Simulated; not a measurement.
# W3P3 at 3 levels of theory: results, times and hardware

W3P3 has 6 atoms, and is taken here with a charge of +1 and with spin multiplicity 3, which need not be its ground state. A run at the PBE0-D4/def2-TZVP level (231 basis functions) finished in 30 s, on 4 threads of an Arm Neoverse V2. Every run below took under a minute.

Neighbour distances: W–W 2.39 to 2.47 Å, W–P 2.34 to 2.47 Å. Single points, run with an electronic-structure code. Settings: def2-TZVP (231 functions); unrestricted; no search from other starts; core potential. Each one ran with 4 threads of an Arm Neoverse V2.

| Method | Energy (hartree) | Wall time | Notes |
| --- | --- | --- | --- |
| PBE-D4 | −1224.89106 | 15 s | started from an earlier run |
| r²SCAN-D4 | −1225.21912 | 32 s | started from an earlier run |
| PBE0-D4 | −1224.76706 | 30 s |  |

No ratio to PBE-D4 is drawn for r²SCAN-D4 or PBE0-D4, because of different settings or a start from an earlier run.

The PBE0-D4 run was launched with `dft run in.yaml --threads 4 --pin off --events-out ev --progress --plain --max-ram 4787MiB`.

Each time is the wall time of a single run on a shared host, where other jobs can slow it. The program was a development build of December 2026, and later builds may differ in speed. Results belong to these settings; their convergence is not shown here.
